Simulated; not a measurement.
NbO3 at 8 levels of theory: results, times and hardware

NbO3 has 4 atoms, and is taken here with a charge of −1 and with spin multiplicity 3, which need not be its ground state. A run at the RPA@PBE/def2-TZVPD level (160 basis functions) needed 3.8 s, on 4 threads of an Arm Neoverse V1, building on an earlier run. Every run below took under a minute.

Neighbour distances: Nb–O 1.75 to 1.97 Å, O–O 1.46 Å. Single points, computed with an electronic-structure code. Settings: unrestricted; no search from other starts. Each run used 4 threads of an Arm Neoverse V1.

Method     Basis                       Energy (hartree)  Correlation energy (hartree)  Wall time  Notes
LDA        def2-TZVPD (160 functions)  −281.11464        –                             1.0 s      core potential; started from an earlier run
PBE-D4     def2-TZVPD (160 functions)  −282.61539        –                             1.9 s      core potential; started from an earlier run
r²SCAN-D4  def2-TZVPD (160 functions)  −282.72967        –                             5.5 s      core potential; started from an earlier run
HF         STO-3G (42 functions)       −3937.45059       –                             0.35 s
HSE06-D4   def2-TZVPD (160 functions)  −282.53317        –                             2.8 s      core potential; started from an earlier run
PBE0-D4    def2-TZVPD (160 functions)  −282.54347        –                             2.9 s      core potential; started from an earlier run
ωB97X-V    def2-TZVPD (160 functions)  −282.66290        –                             18 s       core potential; started from an earlier run
RPA@PBE    def2-TZVPD (160 functions)  −282.59081        −1.61657                      3.8 s      3 frozen orbitals; core potential; started from an earlier run

No ratio to PBE-D4/def2-TZVPD is drawn for the higher levels, because of a start from an earlier run. The highest filled level lies above zero in at least one run, where the extra charge is then held only by the finite basis.

The RPA@PBE/def2-TZVPD run was launched with:
    dft run in.yaml --threads 4 --pin off --events-out ev --progress --plain --max-ram 3916MiB

Each time is the wall time of a single run on a shared host, where other jobs can slow it. The times of the program are those of a development build of December 2026. Results belong to these settings; their convergence is not shown here.
